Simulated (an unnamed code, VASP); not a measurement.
How long does B3LYP take for MoP?

The system is a crystal of composition MoP. A relaxation of cell and atoms at the B3LYP level (2 atoms, 5×5×3 k mesh) finished in 2.4 min in the unnamed code, on one NVIDIA H100 GPU and 2 threads of an AMD EPYC 7R13 (Zen 3).

Starting cell: 2 atoms, space group Cmmm, edges of 2.850, 2.850 and 4.550 Å, angles of 90°, 90° and 112°, 17.13 Å³ per atom. Relaxations of cell and atoms, run with the unnamed code. Settings: plane waves to 420 eV with PAW; no spin polarisation.

Method   k mesh  Relaxed volume (Å³/atom)  Gap (eV)  Wall time  Hardware
PBE      6×6×4   14.60                     none      6.2 s      1 thread, Intel Xeon 6975P-C (Granite Rapids)
HF       5×5×3   15.34                     none      70 s       1 × NVIDIA H100 + 2 threads, AMD EPYC 7R13 (Zen 3)
B3LYP    5×5×3   15.10                     none      2.4 min    1 × NVIDIA H100 + 2 threads, AMD EPYC 7R13 (Zen 3)
PBE0     5×5×3   14.01                     none      35 s       1 × NVIDIA H100 + 2 threads, AMD EPYC 7R13 (Zen 3)
PBEsol0  5×5×3   13.70                     none      94 s       1 × NVIDIA H100 + 2 threads, AMD EPYC 7R13 (Zen 3)

No ratio to PBE is drawn for B3LYP, PBE0 or PBEsol0, since the runs differ in hardware and settings.

The cell is the same as at the start above. Single points with forces and stress, computed with VASP 6.6.1. Hardware for each run: 1 MPI rank on an Intel Xeon 6975P-C (Granite Rapids).

Method      Basis                   k mesh   Gap (eV)  Pressure (GPa)  Notes
PBE         PAW (Mo_sv, P), 520 eV  10×10×6  none      −21.7           no spin polarisation
r²SCAN+SOC  PAW (Mo_sv, P), 550 eV  8×8×5    –         −23.4           noncollinear spin; also populations and fields on a grid
HSE06       PAW (Mo_sv, P), 400 eV  5×5×3    none      −28.8           no spin polarisation; also fields on a grid

Each step of the HSE06 run was launched with:
    mpirun -np 1 vasp_std > vasp.out

Each time is the wall time of a single run on a shared host, where other jobs can slow it. Other jobs may have used the GPU too. The times of the unnamed code are those of a development build of December 2026. The 5×5×3 mesh is coarse, and a denser one would cost more. Results belong to these settings; their convergence is not shown here.
